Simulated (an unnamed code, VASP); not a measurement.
# The cost of calculations on NaAlBr4

The system is a crystal of composition NaAlBr4. A relaxation of cell and atoms at the r²SCAN+rVV10 level (6 atoms, 4×4×4 k mesh) took 17 min in VASP, with 1 MPI rank on an AMD EPYC (Zen 4).

Starting cell: 6 atoms, space group F-43m, edges of 6.318 Å, angles of 60°, 29.72 Å³ per atom. Relaxation of cell and atoms, run with VASP 6.6.1. Settings: plane waves to 550 eV with PAW (Al, Br, Na_pv); a 4×4×4 k mesh; no spin polarisation. r²SCAN+rVV10 took 17 min with 1 MPI rank on an AMD EPYC (Zen 4). Result: relaxed volume 31.45 Å³/atom, no gap.

The time of r²SCAN+rVV10 includes a first relaxation with PBE, which took 2.2 min.

Starting cell: 6 atoms, space group F-43m, edges of 6.336 Å, angles of 60°, 29.98 Å³ per atom. Relaxation of cell and atoms, run with the unnamed code. Settings: plane waves to 420 eV with PAW; a 4×4×4 k mesh; no spin polarisation. PBEsol result: relaxed volume 29.72 Å³/atom, no gap.

Each step of the r²SCAN+rVV10 run was launched with `mpirun -np 1 vasp_std > vasp.out`.

Times are wall-clock times, each measured once on a shared host, where other jobs can slow it. The unnamed code was a development build of December 2026. The results hold for the settings shown, and need not be converged.
